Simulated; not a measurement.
Si48C47AsH: results and run times by method

The system is a supercell of composition Si48C47AsH. A run at the HSE06 level (97 atoms, 1×1×1 shifted k mesh) needed 5.4 min, on 7 threads of an Arm Neoverse V2. Every run below took under ten minutes.

Cell: 97 atoms, edges of 9.234, 10.663 and 10.076 Å, angles of 90°, 10.23 Å³ per atom. Single points with forces, populations and analysis of states, run with an electronic-structure code. Settings: a 1×1×1 shifted k mesh; no spin polarisation; symmetry off.

Method  Basis        Gap (eV)  Largest force (eV/Å)  Wall time  Hardware
LDA     PAW, 420 eV  1.93      0.081                 7.4 s      1 × NVIDIA H100 + 4 threads, AMD EPYC 7R13 (Zen 3)
PBE     PAW, 420 eV  2.03      0.071                 6.6 s      1 × NVIDIA H100 + 4 threads, AMD EPYC 7R13 (Zen 3)
r²SCAN  PAW, 500 eV  2.38      0.261                 6.5 s      1 × NVIDIA H100 + 4 threads, AMD EPYC 7R13 (Zen 3)
HSE06   PAW, 420 eV  –         0.174                 5.4 min    7 threads, Arm Neoverse V2
PBE0    PAW, 420 eV  –         0.188                 32 s       1 × NVIDIA H100 + 4 threads, AMD EPYC 7R13 (Zen 3)

No ratio to PBE is drawn for r²SCAN, HSE06 or PBE0, because of different hardware or settings or a GPU on a shared host. At one k point in this cell, the results of HSE06 and PBE0 may be off.

The PBE0 run was launched with:
    dft run in.yaml --threads 4 --pin off --max-ram 42750MiB --runs-dir r --events-out ev --progress --plain --backend cuda --devices 0, --max-vram 37GiB

Times are wall-clock times, each measured once on a shared host, where other jobs can slow it. Other jobs may have used the GPU too. The program was a development build of December 2026, and later builds may differ in speed. Gaps lie between the cell's highest filled and lowest empty level on the k mesh. Results belong to these settings; their convergence is not shown here.
